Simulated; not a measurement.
# What PBE and PBE0 cost for CH6FGe

CH6FGe has 9 atoms, and is taken here as neutral and with spin multiplicity 2. A geometry optimisation at the PBE0-D4/def2-mTZVP level (92 basis functions) needed 43 s, on 2 threads of an Intel Xeon Platinum 8259CL (Cascade Lake). Every run below took under a minute.

Neighbour distances at the start: C–F 1.38 Å, Ge–H 1.54 Å, C–H 1.08 to 1.09 Å. No bond of normal length joins CH3F and GeH3, which come within 2.81 Å. Geometry optimisation, run with an electronic-structure code. Settings: def2-mTZVP (92 functions); unrestricted. PBE0-D4 took 43 s on 2 threads of an Intel Xeon Platinum 8259CL (Cascade Lake). Result: energy −2218.12312 hartree, dipole 1.81 D.

Neighbour distances at the start: C–F 1.36 Å, Ge–H 1.56 Å, C–H 1.11 Å. No bond of normal length joins GeH3 and CH3F, which come within 2.89 Å. Geometry optimisation, computed with an electronic-structure code. Settings: def2-SVP (90 functions); unrestricted. PBE took 12 s on 2 threads of an Arm Neoverse V1. Result: energy −2217.63149 hartree, dipole 2.06 D.

The PBE0-D4/def2-mTZVP run was launched with `dft run input.yaml --threads 2 --pin off --max-ram 3072MiB --backend cpu --events-out ev --progress --plain --runs-dir out`.

Each time is the wall time of a single run on a shared host, where other jobs can slow it. The times of the program are those of a development build of December 2026. Unless noted, its times include a search for a lower state from other starts. Results belong to these settings; their convergence is not shown here.
